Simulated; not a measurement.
# Timings for Ga5As5: PBE, PBE0 and more

Ga5As5 has 10 atoms, and is taken here as neutral and with spin multiplicity 1. A run at the PBE0-D4/def2-SVP level (320 basis functions) finished in 30 s, on 4 threads of an Intel Xeon 6975P-C (Granite Rapids), building on an earlier run. Every run below took under a minute.

Neighbour distances: As–As 2.42 to 2.69 Å, Ga–As 2.50 to 2.94 Å, Ga–Ga 2.53 to 2.90 Å. Single points, computed with an electronic-structure code. Settings: def2-SVP (320 functions); no search from other starts; started from an earlier run. Each run used 4 threads of an Intel Xeon 6975P-C (Granite Rapids).

| Method | Energy (hartree) | HOMO–LUMO gap (eV) | Dipole (D) | Wall time | Notes |
| --- | --- | --- | --- | --- | --- |
| PBE-D4 | −20798.30254 | 1.56 | – | 6.0 s |  |
| r²SCAN-D4 | −20801.30627 | 1.71 | 0.97 | 15 s | also forces |
| PBE0-D4 | −20798.77094 | 2.75 | – | 30 s |  |

No ratio to PBE-D4 is drawn for r²SCAN-D4 or PBE0-D4, because of different settings or a start from an earlier run.

The PBE0-D4 run was launched with `dft run in.yaml --threads 4 --pin off --events-out ev --progress --plain --max-ram 6963MiB`.

Each time is the wall time of a single run on a shared host, where other jobs can slow it. The times of the program are those of a development build of December 2026. The results hold for the settings shown, and need not be converged.
